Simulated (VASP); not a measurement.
# LiCN: results and run times by method

The system is a crystal of composition LiCN. A run at the HSE06 level (12 atoms, 2×4×2 k mesh) finished in 5.8 min in VASP, on one NVIDIA H100 GPU and 1 MPI rank on an Intel Xeon Platinum 8481C (Sapphire Rapids). Every run below took under ten minutes.

Cell: 12 atoms, space group Pnma, edges of 8.730, 3.730 and 6.520 Å, angles of 90°, 17.69 Å³ per atom. Single points with forces and stress, computed with VASP 6.6.1. Settings: plane waves to 520 eV with PAW (C, Li_sv, N); a 2×4×2 k mesh; no spin polarisation. Each one ran with one NVIDIA H100 GPU and 1 MPI rank on an Intel Xeon Platinum 8481C (Sapphire Rapids).
- PBE: 60 s; gap 5.56 eV, largest force 0.414 eV/Å
- HSE06 (PRECFOCK = Fast; also fields on a grid): 5.8 min; gap 7.22 eV, largest force 0.717 eV/Å

No cost ratio is given, since the runs differ in settings. From PBE to HSE06 the gap goes from 5.56 to 7.22 eV. The time of HSE06 includes a first step with PBE, which took 27 s.

Each step of the HSE06 run was launched with `mpirun -np 1 vasp_std > vasp.out`.

Each time is the wall time of a single run on a shared host, where other jobs can slow it. Other jobs may have used the GPU too. Gaps are read on the k mesh, which can miss the band edges. The results hold for the settings shown, and need not be converged.
